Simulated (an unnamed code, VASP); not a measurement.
# Timings for PbICl: PBE, HSE06 and more

The system is a slab of composition PbICl. A run at the HSE06 level (3 atoms, 6×6×1 k mesh) finished in 4.6 min in the unnamed code, on 4 threads of an Arm Neoverse V2.

Cell: 3 atoms, edges of 4.494, 4.494 and 30.252 Å, angles of 90°, 90° and 120°. Single points with forces, stress and bands on a path, computed with the unnamed code. Settings: a 6×6×1 k mesh; no spin polarisation. Hardware for each run: 4 threads of an Arm Neoverse V2.

| Method | Basis | Gap (eV) | Largest force (eV/Å) | Wall time | Notes |
| --- | --- | --- | --- | --- | --- |
| PBE | PAW, 420 eV | 2.93 | 0.099 | 6.3 s |  |
| r²SCAN | PAW, 500 eV | 3.35 | 0.000 | 9.5 s |  |
| HSE06 | PAW, 420 eV | 3.75 | 0.031 | 4.6 min |  |
| PBE0 | PAW, 420 eV | 4.44 | 0.033 | 5.3 min | also fields on a grid |
| r²SCANh | PAW, 500 eV | 3.88 | 0.033 | 5.4 min |  |

With matching settings and hardware, r²SCANh took about 34 times as long as r²SCAN. No ratio to r²SCAN is drawn for HSE06 or PBE0, since the runs differ in settings. The gap is 0.82 eV wider with HSE06 than with PBE.

The cell is the same as above. Single points with forces and stress, computed with VASP 6.6.1. Settings: a 6×6×1 k mesh; no spin polarisation. Hardware for each run: 1 MPI rank on an AMD EPYC (Zen 5).

| Method | Basis | Gap (eV) | Largest force (eV/Å) | Notes |
| --- | --- | --- | --- | --- |
| PBE | PAW (Cl, I, Pb_d), 400 eV | 2.93 | 0.099 | also fields on a grid |
| r²SCAN | PAW (Cl, I, Pb_d), 440 eV | 3.34 | 0.004 |  |
| r²SCANh | PAW (Cl, I, Pb_d), 440 eV | 3.88 | 0.031 |  |

Another structure of this composition, at the start: 3 atoms, edges of 4.522, 4.522 and 30.252 Å, angles of 90°, 90° and 120°. Relaxations of the atoms and part of the cell, computed with the unnamed code. Settings: a 6×6×1 k mesh; no spin polarisation. Each one ran with 4 threads of an Arm Neoverse V2.

| Method | Basis | Gap (eV) | Wall time |
| --- | --- | --- | --- |
| PBEsol | PAW, 420 eV | 2.87 | 12 s |
| r²SCAN | PAW, 500 eV | 3.35 | 36 s |

No ratio is drawn from the two times, since the runs differ in settings.

The HSE06 run was launched with `dft run input.yaml --threads 4 --pin off --max-ram 5529MiB --backend cpu --events-out ev --progress --plain --runs-dir out`.

Times are wall-clock times, each measured once on a host shared with other jobs, which makes it rough. The times of the unnamed code are those of a development build of December 2026. Gaps lie between the cell's highest filled and lowest empty level on the k mesh. Results belong to these settings; their convergence is not shown here.
